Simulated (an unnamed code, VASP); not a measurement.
# The cost of calculations on FeCoO2

The system is a crystal of composition FeCoO2. A run at the r²SCAN level (4 atoms, 7×7×7 k mesh) took 7.1 s in the unnamed code, on 1 thread of an Intel Xeon Platinum 8488C (Sapphire Rapids).

Cell: 4 atoms, space group R-3m, edges of 5.225 Å, angles of 33.6°, 9.71 Å³ per atom. Single point with forces, stress and populations, computed with VASP 6.6.1. Settings: plane waves to 520 eV with PAW (Co, Fe, O); a 3×3×3 k mesh; noncollinear spin; PBE. Result: no gap, pressure −1.0 GPa, largest force 0.045 eV/Å.

Another cell: 4 atoms, space group R-3m, edges of 2.750, 2.750 and 5.976 Å, angles of 103.3°, 103.3° and 60°, 9.43 Å³ per atom. Single point with forces, stress and fields on a grid, computed with the unnamed code. Settings: plane waves to 500 eV with PAW; a 7×7×7 k mesh; no spin polarisation. r²SCAN took 7.1 s on 1 thread of an Intel Xeon Platinum 8488C (Sapphire Rapids). Result: no gap, pressure 0.0 GPa, largest force 2.423 eV/Å.

The forces show that the atoms are well away from equilibrium.

The r²SCAN run was launched with `dft run input.yaml --threads 1 --pin off --max-ram 2560MiB --backend cpu --events-out ev --progress --plain --runs-dir out`.

Times are wall-clock times, each measured once on a shared host, where other jobs can slow it. The times of the unnamed code are those of a development build of December 2026. The 3×3×3 mesh is coarse. The results hold for the settings shown, and need not be converged.
